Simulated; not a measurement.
# Timings for AlGeH3F: MP2 and CCSD(T)

AlGeH3F has 6 atoms, and is taken here as neutral and with spin multiplicity 2. A run at the CCSD(T)/def2-SVP level (79 basis functions) needed 15 s, on 1 thread of an Intel Xeon Platinum 8259CL (Cascade Lake).

Neighbour distances: Al–Ge 2.52 Å, Al–F 1.66 Å, Ge–H 1.59 to 1.82 Å, Al–H 1.57 to 1.77 Å. Single points, computed with an electronic-structure code. Settings: unrestricted. Each one ran with 1 thread of an Intel Xeon Platinum 8259CL (Cascade Lake).

| Method | Basis | Energy (hartree) | Correlation energy (hartree) | Wall time | Notes |
| --- | --- | --- | --- | --- | --- |
| MP2 | def2-TZVPP (163 functions) | −2419.12264 | −0.56898 | 7.5 s | 15 frozen orbitals |
| CCSD(T) | def2-SVP (79 functions) | −2418.57308 | −0.50169 | 15 s | 15 frozen orbitals |

No ratio is drawn from the two times, since the runs differ in settings.

The CCSD(T)/def2-SVP run was launched with `dft run input.yaml --threads 1 --pin off --max-ram 2610MiB --events-out events.jsonl --progress --plain --runs-dir runs`.

Times are wall-clock times, each measured once on a shared host, where other jobs can slow it. The times of the program are those of a development build of December 2026. Unless noted, its times include a search for a lower state from other starts. Results belong to these settings; their convergence is not shown here.
